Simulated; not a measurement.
# The cost of calculations on CH4ClFOSn

CH4ClFOSn (SMILES C[O][SnH]([F])[Cl]) has 9 atoms, and is taken here as neutral and with spin multiplicity 1. A run at the MP2/def2-SVP level (106 basis functions) needed 46 s, on 1 thread of an Intel Xeon at 2.5 GHz (Skylake/Cascade Lake). Every run below took under five minutes.

Neighbour distances include: Sn–Cl 2.30 Å, Sn–F 1.91 Å, Sn–O 1.93 Å, C–O 1.42 Å. Single points with forces, run with an electronic-structure code. Settings: core potential. Hardware for each run: 1 thread of an Intel Xeon at 2.5 GHz (Skylake/Cascade Lake).
- HF (def2-SVP, 106 functions): 26 s; energy −887.09219 hartree, HOMO–LUMO gap 14.98 eV, dipole 1.78 D
- B3LYP (def2-SVPD, 157 functions): 81 s; energy −889.93896 hartree, HOMO–LUMO gap 6.20 eV, dipole 1.75 D
- PBE0 (def2-SVP, 106 functions): 38 s; energy −889.45140 hartree, HOMO–LUMO gap 6.90 eV, dipole 1.61 D
- MP2 (def2-SVP, 106 functions; 12 frozen orbitals): 46 s; energy −887.84830 hartree, correlation energy −0.75611 hartree

On like hardware and at like settings, MP2/def2-SVP took about 1.2 times as long as PBE0/def2-SVP.

The MP2/def2-SVP run was launched with `dft run molecule.yaml --threads 1 --pin off --max-ram 2610MiB --events-out events.jsonl --progress --plain --runs-dir runs`.

Times are wall-clock times, each measured once on a shared host, where other jobs can slow it. The program was a development build of December 2026, and later builds may differ in speed. Unless noted, its times include a search for a lower state from other starts. Results belong to these settings; their convergence is not shown here.
